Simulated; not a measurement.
C4H7BGeS at 3 levels of theory: results, times and hardware

C4H7BGeS (SMILES Bc1cc[c]([GeH3])s1) has 14 atoms, and is taken here as neutral and with spin multiplicity 1. A run at the CCSD(T)/def2-SVP level (155 basis functions) finished in 2.1 min, on 2 threads of an Intel Xeon at 2.5 GHz (Skylake/Cascade Lake). Every run below took under five minutes.

Neighbour distances include: Ge–C 1.96 Å, C–S 1.72 to 1.75 Å, C–C 1.39 to 1.41 Å, B–C 1.52 Å. Single points, run with an electronic-structure code. Each run used 2 threads of an Intel Xeon at 2.5 GHz (Skylake/Cascade Lake).

Method   Basis                       Energy (hartree)  Correlation energy (hartree)  Wall time  Notes
MP2      def2-TZVPP (343 functions)  −2654.34757       −1.17214                      53 s       19 frozen orbitals
CCSD(T)  def2-SVP (155 functions)    −2653.63873       −1.06343                      2.1 min    19 frozen orbitals

No ratio is drawn from the two times, since the runs differ in settings.

Another geometry was used too. Neighbour distances include: Ge–C 1.93 Å, C–S 1.72 to 1.75 Å, C–C 1.37 to 1.40 Å, B–C 1.52 Å. Single point, run with an electronic-structure code. Settings: def2-SVP (155 functions); no search from other starts. r²SCAN-D4 took 7.2 s on 2 threads of an Intel Xeon at 2.5 GHz (Skylake/Cascade Lake). Result: energy −2655.99388 hartree, HOMO–LUMO gap 3.84 eV.

The CCSD(T)/def2-SVP run was launched with:
    dft run input.yaml --threads 2 --pin off --max-ram 5220MiB --events-out events.jsonl --progress --plain --runs-dir runs

Times are wall-clock times, each measured once on a host shared with other jobs, which makes it rough. The program was a development build of December 2026, and later builds may differ in speed. Unless noted, its times include a search for a lower state from other starts. The results hold for the settings shown, and need not be converged.
